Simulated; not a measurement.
# How long does RPA@PBE take for C2H6FNOSi?

C2H6FNOSi (SMILES O[SiH2]F.[C-]#[N+]C) has 12 atoms, and is taken here as neutral and with spin multiplicity 1. A run at the RPA@PBE/def2-SVPD level (178 basis functions) took 13 s, on 1 thread of an Intel Xeon at 2.7 GHz. Every run below took under a minute.

Neighbour distances include: Si–F 1.61 Å, Si–O 1.63 Å, C–N 1.16 to 1.40 Å, Si–H 1.45 Å. No bond of normal length joins SiH3OF and C2H3N, which come within 2.29 Å. Single points, computed with an electronic-structure code. Settings: def2-SVPD (178 functions). Each one ran with 1 thread of an Intel Xeon at 2.7 GHz.
- BLYP-D3(BJ)-ATM: 6.0 s; energy −598.81106 hartree
- PBE-D3(BJ)-ATM: 6.3 s; energy −598.37789 hartree
- B97M-V: 18 s; energy −598.70976 hartree
- PBE0: 6.6 s; energy −598.40928 hartree
- RPA@PBE (10 frozen orbitals): 13 s; energy −598.07858 hartree, correlation energy −1.46876 hartree

At the same numerical settings on the same kind of machine, B97M-V took about 2.9 times as long as PBE-D3(BJ)-ATM, PBE0 about as long and RPA@PBE about 2.0 times.

The RPA@PBE run was launched with `dft run input.yaml --threads 1 --pin off --max-ram 2610MiB --events-out events.jsonl --progress --plain --runs-dir runs`.

Each time is the wall time of a single run on a shared host, where other jobs can slow it. The times of the program are those of a development build of December 2026. Unless noted, its times include a search for a lower state from other starts. Results belong to these settings; their convergence is not shown here.
